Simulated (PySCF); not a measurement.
# Timings for C4H7S: PBE0 and B3LYP

C4H7S (SMILES CC1([S-])CC1) has 12 atoms, and is taken here with a charge of −1 and with spin multiplicity 1. A TDDFT calculation at the B3LYP/def2-SVPD level (163 basis functions) took 31 s in PySCF, on 1 thread of an Arm Neoverse N1. Every run below took under a minute.

Neighbour distances: C–S 1.78 Å, C–C 1.50 to 1.52 Å, C–H 1.08 to 1.09 Å. TDDFT calculation with polarisability and fields on a grid, computed with PySCF 2.14.0 (with in-house routines). Settings: def2-SVPD (163 functions); density fitting. B3LYP (8 singlets and 3 triplets) took 31 s on 1 thread of an Arm Neoverse N1. Result: lowest singlet excitation 3.10 eV, HOMO–LUMO gap 3.78 eV.

Another geometry was used too. Neighbour distances: C–S 1.78 Å, C–C 1.51 to 1.52 Å, C–H 1.08 to 1.09 Å. TDDFT calculation with polarisability and fields on a grid, run with PySCF 2.14.0 (with in-house routines). Settings: def2-SVPD (163 functions); density fitting. PBE0 (6 singlets and 2 triplets) took 20 s on 1 thread of an Arm Neoverse V1. Result: lowest singlet excitation 3.38 eV, HOMO–LUMO gap 4.24 eV.

Each time is the wall time of a single run on a host shared with other jobs, which makes it rough. Results belong to these settings; their convergence is not shown here.
